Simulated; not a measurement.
# C2HGeTe at 4 levels of theory: results, times and hardware

C2HGeTe (SMILES [Te][C]1[CH][Ge]1) has 5 atoms, and is taken here as neutral and with spin multiplicity 2. A run at the CCSD(T)/def2-SVP level (91 basis functions) took 17 s, on 2 threads of an Intel Xeon 6975P-C (Granite Rapids). Every run below took under a minute.

Neighbour distances: C–Te 2.02 Å, Ge–C 1.91 to 2.02 Å, C–C 1.35 Å, C–H 1.09 Å. Single points, computed with an electronic-structure code. Settings: unrestricted; core potential. Each one ran with 2 threads of an Intel Xeon 6975P-C (Granite Rapids).

| Method | Basis | Energy (hartree) | Correlation energy (hartree) | Dipole (D) | Wall time | Notes |
| --- | --- | --- | --- | --- | --- | --- |
| PBE0 | def2-TZVPD (196 functions) | −2421.44495 | – | 1.13 | 9.3 s | also forces |
| MP2 | def2-TZVPP (174 functions) | −2419.61452 | −0.97536 | – | 14 s | 15 frozen orbitals |
| CCSD(T) | def2-SVP (91 functions) | −2418.88002 | −0.60380 | – | 17 s | 15 frozen orbitals |

No ratio to PBE0/def2-TZVPD is drawn for MP2/def2-TZVPP or CCSD(T)/def2-SVP, since the runs differ in settings.

Another geometry was used too. Neighbour distances: C–Te 2.00 Å, Ge–C 1.91 to 2.00 Å, C–C 1.34 Å, C–H 1.08 Å. Single point, computed with an electronic-structure code. Settings: def2-SVP (91 functions); unrestricted; no search from other starts; core potential. r²SCAN-D4 took 1.6 s on 2 threads of an Intel Xeon 6975P-C (Granite Rapids). Result: energy −2421.48823 hartree.

The CCSD(T)/def2-SVP run was launched with `dft run input.yaml --threads 2 --pin off --max-ram 4350MiB --events-out events.jsonl --progress --plain --runs-dir runs`.

Times are wall-clock times, each measured once on a host shared with other jobs, which makes it rough. The program was a development build of December 2026, and later builds may differ in speed. Unless noted, its times include a search for a lower state from other starts. Results belong to these settings; their convergence is not shown here.
